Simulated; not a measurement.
# How long does CCSD(T) take for K4Se?

K4Se has 5 atoms, and is taken here as neutral and with spin multiplicity 1. A run at the CCSD(T)/def2-TZVPP level (180 basis functions) finished in 81 s, on 4 threads of an Arm Neoverse V2, building on an earlier run. Every run below took under five minutes.

Neighbour distances: K–Se 3.01 Å, K–K 4.40 to 4.70 Å. Single points, run with an electronic-structure code. Settings: no search from other starts. Each one ran with 4 threads of an Arm Neoverse V2.

| Method | Basis | Energy (hartree) | Correlation energy (hartree) | HOMO–LUMO gap (eV) | Dipole (D) | Wall time | Notes |
| --- | --- | --- | --- | --- | --- | --- | --- |
| PBE-D4 | def2-TZVP (180 functions) | −4800.13151 | – | 0.96 | 2.99 | 3.2 s | started from an earlier run; also forces |
| revPBE-D4 | def2-TZVP (180 functions) | −4800.75512 | – | 0.94 | – | 2.5 s | started from an earlier run |
| r²SCAN-D4 | def2-TZVP (180 functions) | −4801.19806 | – | 1.09 | – | 7.0 s | started from an earlier run |
| HF | STO-3G (70 functions) | −4745.98898 | – | 4.88 | – | 0.30 s |  |
| B3LYP-D4 | def2-TZVP (180 functions) | −4801.45558 | – | 1.56 | – | 4.5 s | started from an earlier run |
| PBE0-D4 | def2-TZVP (180 functions) | −4800.39697 | – | 1.74 | – | 5.5 s | started from an earlier run |
| r²SCAN0-D4 | def2-TZVP (180 functions) | −4801.19808 | – | 1.81 | – | 9.5 s | started from an earlier run |
| MP2 | def2-TZVP (180 functions) | −4797.51658 | −0.94992 | – | – | 2.9 s | 29 frozen orbitals; started from an earlier run |
| CCSD(T) | def2-TZVPP (180 functions) | −4797.58875 | −1.02209 | – | – | 81 s | 29 frozen orbitals; started from an earlier run |

No ratio to PBE-D4/def2-TZVP is drawn for the higher levels, since the runs differ in settings.

The CCSD(T)/def2-TZVPP run was launched with `dft run in.yaml --threads 4 --pin off --events-out ev --progress --plain --max-ram 4787MiB`.

Each time is the wall time of a single run on a host shared with other jobs, which makes it rough. The times of the program are those of a development build of December 2026. The results hold for the settings shown, and need not be converged.
